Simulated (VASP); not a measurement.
How long does HSE06 take for Li8H3F5?

The system is a periodic cell of composition Li8H3F5. A run at the HSE06 level (64 atoms, 1×1×1 shifted k mesh) took 46 min in VASP, on one NVIDIA H100 GPU and 1 MPI rank on an AMD EPYC 7R13 (Zen 3).

Cell: 64 atoms, space group Pm, edges of 8.018 Å, angles of 90°, 8.05 Å³ per atom. Single points with forces and stress, computed with VASP 6.6.1. Settings: plane waves to 520 eV with PAW (F, H, Li_sv); a 1×1×1 shifted k mesh; no spin polarisation; symmetry off.

Method  Gap (eV)  Largest force (eV/Å)  Wall time  Hardware                                                 Notes
PBEsol  5.88      0.015                 6.5 min    1 MPI rank, Intel Xeon Platinum 8488C (Sapphire Rapids)
HSE06   7.46      0.014                 46 min     1 × NVIDIA H100 + 1 MPI rank, AMD EPYC 7R13 (Zen 3)      PRECFOCK = Fast

No cost ratio is given, since the runs differ in hardware and settings. The gap is 1.58 eV wider with HSE06 than with PBEsol. The time of HSE06 includes a first step with PBE, which took 1.7 min.

Each step of the HSE06 run was launched with:
    mpirun -np 1 vasp_std > vasp.out

Each time is the wall time of a single run on a host shared with other jobs, which makes it rough. Other jobs may have used the GPU too. Gaps are read on the k mesh, which can miss the band edges. The 1×1×1 mesh is coarse, and a denser one would cost more. Results belong to these settings; their convergence is not shown here.
